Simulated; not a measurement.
# NbH4O4Cl: results and run times by method

NbH4O4Cl (SMILES [OH][Nb]([OH])([OH])([OH])[Cl]) has 10 atoms, and is taken here as neutral and with spin multiplicity 3, which need not be its ground state. A run at the CCSD(T)/def2-SVP level (125 basis functions) took 4.8 min, on 2 threads of an Arm Neoverse V1. Every run below took under five minutes.

Neighbour distances: Nb–Cl 2.43 Å, Nb–O 1.89 to 2.27 Å, O–H 0.96 to 0.97 Å. Single points, run with an electronic-structure code. Settings: unrestricted; core potential. Each one ran with 2 threads of an Arm Neoverse V1.

| Method | Basis | Energy (hartree) | Correlation energy (hartree) | Wall time | Notes |
| --- | --- | --- | --- | --- | --- |
| MP2 | def2-TZVPP (278 functions) | −819.51937 | −1.55598 | 49 s | 9 frozen orbitals |
| CCSD(T) | def2-SVP (125 functions) | −818.62248 | −1.21889 | 4.8 min | 9 frozen orbitals |

No cost ratio is given, since the runs differ in settings.

Another geometry was used too. Neighbour distances: Nb–Cl 2.46 Å, Nb–O 1.84 to 1.88 Å, O–H 0.96 to 0.97 Å. Single point, run with an electronic-structure code. Settings: def2-SVPD (185 functions); unrestricted; core potential. PBE0 took 3.4 min on 2 threads of an Arm Neoverse V1. Result: energy −819.74140 hartree.

Another geometry was used too. Neighbour distances: Nb–Cl 2.53 Å, Nb–O 1.78 to 2.32 Å, O–H 0.96 Å. Single point, run with an electronic-structure code. Settings: def2-SVP (125 functions); unrestricted; no search from other starts; core potential. r²SCAN-D4 took 7.2 s on 2 threads of an Arm Neoverse V1. Result: energy −820.06768 hartree.

The CCSD(T)/def2-SVP run was launched with `dft run input.yaml --threads 2 --pin off --max-ram 5220MiB --events-out events.jsonl --progress --plain --runs-dir runs`.

Times are wall-clock times, each measured once on a host shared with other jobs, which makes it rough. The times of the program are those of a development build of December 2026. Unless noted, its times include a search for a lower state from other starts. The results hold for the settings shown, and need not be converged.
